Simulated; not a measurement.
Cs2YAgCl6 at 2 levels of theory: results, times and hardware

The system is a crystal of composition Cs2YAgCl6. A run at the r²SCAN level (10 atoms, 4×4×4 k mesh) needed 12 s, on 2 threads of an Arm Neoverse V2. Every run below took under a minute.

Cell: 10 atoms, space group Fm-3m, edges of 7.581 Å, angles of 60°, 30.81 Å³ per atom. Single points with forces, stress and bands on a path, computed with an electronic-structure code. Settings: a 4×4×4 k mesh; no spin polarisation. Hardware for each run: 2 threads of an Arm Neoverse V2.

Method  Basis        Gap (eV)  Pressure (GPa)  Largest force (eV/Å)  Wall time
PBE     PAW, 420 eV  3.77      0.9             0.032                 5.7 s
r²SCAN  PAW, 500 eV  4.44      0.0             0.000                 12 s

No ratio is drawn from the two times, since the runs differ in settings.

The r²SCAN run was launched with:
    dft run input.yaml --threads 2 --pin off --max-ram 3686MiB --backend cpu --events-out ev --progress --plain --runs-dir out

Times are wall-clock times, each measured once on a shared host, where other jobs can slow it. The times of the program are those of a development build of December 2026. Gaps are read on the k mesh, which can miss the band edges. The results hold for the settings shown, and need not be converged.
